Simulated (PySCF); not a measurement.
# C14H14O5: results and run times by method

C14H14O5 (SMILES COc1cc2c(cc1O)OCC1=C2OC(C)CC1=O) has 33 atoms, and is taken here as neutral and with spin multiplicity 1. An NMR calculation at the B3LYP/pcSseg-1 level (393 basis functions) needed 13 min in PySCF, on 1 thread of an AMD EPYC 9R14 (Zen 4).

Neighbour distances: C–O 1.22 to 1.43 Å, C–C 1.36 to 1.53 Å, O–H 0.97 Å, C–H 1.08 to 1.10 Å. NMR calculations, run with PySCF 2.14.0 (with in-house routines). Settings: pcSseg-1 (393 functions); density fitting. Hardware for each run: 1 thread of an AMD EPYC 9R14 (Zen 4).
- PBE: 11 min; mean C shielding 75.1 ppm, mean H shielding 27.60 ppm, HOMO–LUMO gap 2.45 eV
- B3LYP: 13 min; mean C shielding 72.1 ppm, mean H shielding 27.80 ppm, HOMO–LUMO gap 3.83 eV
- PBE0: 5.8 min; mean C shielding 78.4 ppm, mean H shielding 27.67 ppm, HOMO–LUMO gap 4.17 eV

No ratio to PBE is drawn for B3LYP or PBE0, because of possibly different loads on the hosts. A busy host probably lengthened the runs of PBE, B3LYP and PBE0.

Each time is the wall time of a single run on a host shared with other jobs, which makes it rough. The results hold for the settings shown, and need not be converged.
